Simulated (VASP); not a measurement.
# HgCd3: results and run times by method

The system is a crystal of composition HgCd3. A run at the r²SCAN level (4 atoms, 11×11×3 k mesh) finished in 3.7 min in VASP, with 1 MPI rank on an AMD EPYC (Zen 5). Every run below took under five minutes.

Cell: 4 atoms, space group P-6m2, edges of 3.066, 3.066 and 11.016 Å, angles of 90°, 90° and 120°, 22.42 Å³ per atom. Single points with forces and stress, computed with VASP 6.6.1. Settings: no spin polarisation.
- PBE (plane waves to 500 eV with PAW (Cd, Hg); 6×6×2 mesh): 36 s with 1 MPI rank on an Intel Xeon Platinum 8375C (Ice Lake); no gap, pressure 3.2 GPa, largest force 0.024 eV/Å
- PBEsol (plane waves to 500 eV with PAW (Cd, Hg); 13×13×4 mesh): 90 s with 1 MPI rank on an AMD EPYC (Zen 5); no gap, pressure −2.2 GPa, largest force 0.045 eV/Å
- r²SCAN (plane waves to 550 eV with PAW (Cd, Hg); 11×11×3 mesh; also fields on a grid): 3.7 min with 1 MPI rank on an AMD EPYC (Zen 5); no gap, pressure 0.0 GPa, largest force 0.003 eV/Å

No ratio to PBE is drawn for r²SCAN, since the runs differ in hardware and settings. The time of r²SCAN includes a first step with PBE, which took 56 s.

Each step of the r²SCAN run was launched with `mpirun -np 1 vasp_std > vasp.out`.

Times are wall-clock times, each measured once on a host shared with other jobs, which makes it rough. Results belong to these settings; their convergence is not shown here.
